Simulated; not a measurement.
# NaSiSF at 2 levels of theory: results, times and hardware

NaSiSF has 4 atoms, and is taken here as neutral and with spin multiplicity 3, which need not be its ground state. A run at the PBE0/def2-TZVPD level (164 basis functions) finished in 7.8 s, on 2 threads of an Arm Neoverse V1. Every run below took under ten seconds.

Neighbour distances include: Si–S 2.05 Å, Na–S 2.59 Å, Na–Si 3.04 Å, Si–F 1.73 Å. Single point, computed with an electronic-structure code. Settings: def2-TZVPD (164 functions); unrestricted. PBE0 took 7.8 s on 2 threads of an Arm Neoverse V1. Result: energy −949.47437 hartree.

Another geometry was used too. Neighbour distances include: Si–S 2.05 Å, Na–S 2.52 Å, Na–Si 2.85 Å, Si–F 1.74 Å. Single point, run with an electronic-structure code. Settings: def2-SVP (65 functions); unrestricted; no search from other starts. r²SCAN-D4 took 2.1 s on 2 threads of an Arm Neoverse V1. Result: energy −949.38474 hartree.

The PBE0/def2-TZVPD run was launched with `dft run input.yaml --threads 2 --pin off --max-ram 4350MiB --events-out events.jsonl --progress --plain --runs-dir runs`.

Each time is the wall time of a single run on a shared host, where other jobs can slow it. The times of the program are those of a development build of December 2026. Unless noted, its times include a search for a lower state from other starts. Results belong to these settings; their convergence is not shown here.
